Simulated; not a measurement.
Timings for CHBrF: PBE, CCSD(T) and more

CHBrF has 4 atoms, and is taken here with a charge of −1 and with spin multiplicity 1. A run at the CCSD(T)/def2-TZVPPD level (151 basis functions) needed 56 s, on 2 threads of an Arm Neoverse V2. Every run below took under a minute.

Neighbour distances: C–Br 2.04 Å, C–F 1.27 Å. No bond of normal length joins CBrF and H, which come within 2.56 Å. Single points, computed with an electronic-structure code. Settings: def2-TZVPPD (151 functions). Each one ran with 2 threads of an Arm Neoverse V2.

Method     Energy (hartree)  Correlation energy (hartree)  HOMO–LUMO gap (eV)  Wall time  Notes
PBE-D4     −2712.08924       –                             –                   3.5 s
r²SCAN-D4  −2712.52653       –                             –                   8.5 s
B3LYP-D4   −2712.63865       –                             –                   6.0 s
PBE0-D4    −2712.15361       –                             1.23                2.6 s
ωB97M-V    −2712.40316       –                             –                   9.0 s
CCSD(T)    −2710.91980       −0.76515                      –                   56 s       11 frozen orbitals

On like hardware and at like settings, r²SCAN-D4 took about 2.4 times as long as PBE-D4, ωB97M-V about 2.6 times and CCSD(T) about 16 times. The highest filled level lies above zero in at least one run, where the extra charge is then held only by the finite basis. The T1 diagnostic reaches 0.098, so coupled cluster is less dependable here than usual.

The CCSD(T) run was launched with:
    dft run in.yaml --threads 2 --pin off --events-out ev --progress --plain --max-ram 4352MiB

Times are wall-clock times, each measured once on a host shared with other jobs, which makes it rough. The program was a development build of December 2026, and later builds may differ in speed. Unless noted, its times include a search for a lower state from other starts. Results belong to these settings; their convergence is not shown here.
